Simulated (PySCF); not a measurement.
SiSbNH4Cl2: results and run times by method

SiSbNH4Cl2 has 9 atoms, and is taken here as neutral and with spin multiplicity 1. A run at the CCSD(T)/def2-SVP level (114 basis functions) took 1.7 min in PySCF, on 2 threads of an AMD EPYC 7R43 (Zen 3). Every run below took under five minutes.

Neighbour distances include: Sb–Cl 2.35 Å, Sb–N 1.99 Å, Si–N 1.74 Å, Si–H 1.48 to 1.49 Å. Single points, run with PySCF 2.14.0. Settings: density fitting; core potential. Each one ran with 2 threads of an AMD EPYC 7R43 (Zen 3).

Method     Basis                       Energy (hartree)  Correlation energy (hartree)  HOMO–LUMO gap (eV)  Dipole (D)  Wall time  Notes
PBE-D4     def2-TZVPP (263 functions)  −1506.89382       –                             4.33                3.32        30 s
SVWN5      def2-TZVPP (263 functions)  −1502.54362       –                             4.21                3.31        24 s
r²SCAN-D4  def2-TZVPP (263 functions)  −1507.46354       –                             4.84                3.42        55 s
B3LYP-D4   def2-TZVPP (263 functions)  −1507.63605       –                             5.97                3.48        31 s
PBE0-D4    def2-TZVPP (263 functions)  −1507.00731       –                             6.44                3.43        28 s
ωB97M-V    def2-TZVPP (263 functions)  −1507.35465       –                             10.48               3.48        2.0 min
B2PLYP     def2-TZVPP (263 functions)  −1506.84974       –                             –                   –           20 s       20 frozen orbitals
MP2        def2-TZVPP (263 functions)  −1505.20711       −1.05804                      –                   –           8.7 s      20 frozen orbitals
CCSD(T)    def2-SVP (114 functions)    −1504.36053       −0.72017                      –                   –           1.7 min    20 frozen orbitals

With matching settings and hardware, ωB97M-V/def2-TZVPP took about 4.0 times as long as PBE-D4/def2-TZVPP, B2PLYP/def2-TZVPP about 0.66 times and MP2/def2-TZVPP about 0.29 times. A ratio under one can come from fewer iterations or a quieter host. No ratio to PBE-D4/def2-TZVPP is drawn for CCSD(T)/def2-SVP, since the runs differ in settings.

The CCSD(T)/def2-SVP run was launched with:
    python input.py

Times are wall-clock times, each measured once on a host shared with other jobs, which makes it rough. Results belong to these settings; their convergence is not shown here.
